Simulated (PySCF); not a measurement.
# How long does PBE0 take for C6H5ClO?

C6H5ClO (SMILES OC=C1C=CC=C1Cl) has 13 atoms, and is taken here as neutral and with spin multiplicity 1. A run at the PBE0/def2-SVP level (141 basis functions) needed 6.4 s in PySCF, on 1 thread of an Arm Neoverse V2. Every run below took under a minute.

Neighbour distances include: C–Cl 1.71 Å, C–O 1.33 Å, C–C 1.35 to 1.46 Å, O–H 0.97 Å. Single point, run with PySCF 2.14.0 (with in-house routines). Settings: def2-SVP (141 functions); density fitting; continuum solvent, benzene. PBE0 took 6.4 s on 1 thread of an Arm Neoverse V2. Result: energy −766.15629 hartree, HOMO–LUMO gap 4.45 eV, dipole 2.51 D.

The geometry is the same as above. NMR calculation, run with PySCF 2.14.0 (with in-house routines). Settings: pcSseg-1 (168 functions); density fitting; continuum solvent, benzene. KT3 took 13 s on 1 thread of an Arm Neoverse V2. Result: mean C shielding 63.2 ppm, mean H shielding 25.24 ppm, HOMO–LUMO gap 2.63 eV.

Times are wall-clock times, each measured once on a shared host, where other jobs can slow it. Results belong to these settings; their convergence is not shown here.
